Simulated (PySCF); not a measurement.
C7H14GeO at 2 levels of theory: results, times and hardware

C7H14GeO (SMILES CC[CH]1C=C[CH](OC)[GeH2]1) has 23 atoms, and is taken here as neutral and with spin multiplicity 1. An NMR calculation at the PBE0/pcSseg-1 level (247 basis functions) took 92 s in PySCF, on 1 thread of an Arm Neoverse N1. Every run below took under five minutes.

Neighbour distances include: Ge–C 1.98 to 2.00 Å, C–O 1.39 to 1.40 Å, C–C 1.34 to 1.53 Å, Ge–H 1.54 Å. NMR calculations, run with PySCF 2.14.0 (with in-house routines). Settings: pcSseg-1 (247 functions); density fitting. Hardware for each run: 1 thread of an Arm Neoverse N1.

Method  Mean C shielding (ppm)  Mean H shielding (ppm)  HOMO–LUMO gap (eV)  Wall time  Notes
KT2     111.2                   28.08                   4.71                2.0 min
PBE0    111.1                   28.25                   6.98                92 s       also field gradients

No cost ratio is given, since the runs differ in settings.

Times are wall-clock times, each measured once on a shared host, where other jobs can slow it. The results hold for the settings shown, and need not be converged.
